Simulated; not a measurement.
LiSiH2: results and run times by method

LiSiH2 (SMILES [Li][SiH2+]) has 4 atoms, and is taken here with a charge of +1 and with spin multiplicity 1. A run at the CCSD(T)/def2-TZVPP level (89 basis functions) needed 0.95 s, on 2 threads of an Arm Neoverse V1.

Neighbour distances: Li–Si 2.61 Å, Si–H 1.49 Å. Single points, computed with an electronic-structure code. Settings: def2-TZVPP (89 functions). Hardware for each run: 2 threads of an Arm Neoverse V1.

Method     Energy (hartree)  Correlation energy (hartree)  HOMO–LUMO gap (eV)  Wall time  Notes
PBE-D4     −297.75756        –                             –                   0.60 s
r²SCAN-D4  −297.89918        –                             –                   1.2 s
B3LYP-D4   −297.97103        –                             –                   0.76 s
PBE0-D4    −297.79225        –                             4.43                0.70 s
ωB97M-V    −297.90360        –                             –                   2.5 s
CCSD(T)    −297.47591        −0.17026                      –                   0.95 s     5 frozen orbitals

With matching settings and hardware, ωB97M-V took about 2.0 times as long as r²SCAN-D4. No ratio to r²SCAN-D4 is drawn for B3LYP-D4, PBE0-D4 or CCSD(T), because of a very short run.

The CCSD(T) run was launched with:
    dft run in.yaml --threads 2 --pin off --events-out ev --progress --plain --max-ram 4352MiB

Each time is the wall time of a single run on a shared host, where other jobs can slow it. The times of the program are those of a development build of December 2026. Unless noted, its times include a search for a lower state from other starts. Results belong to these settings; their convergence is not shown here.
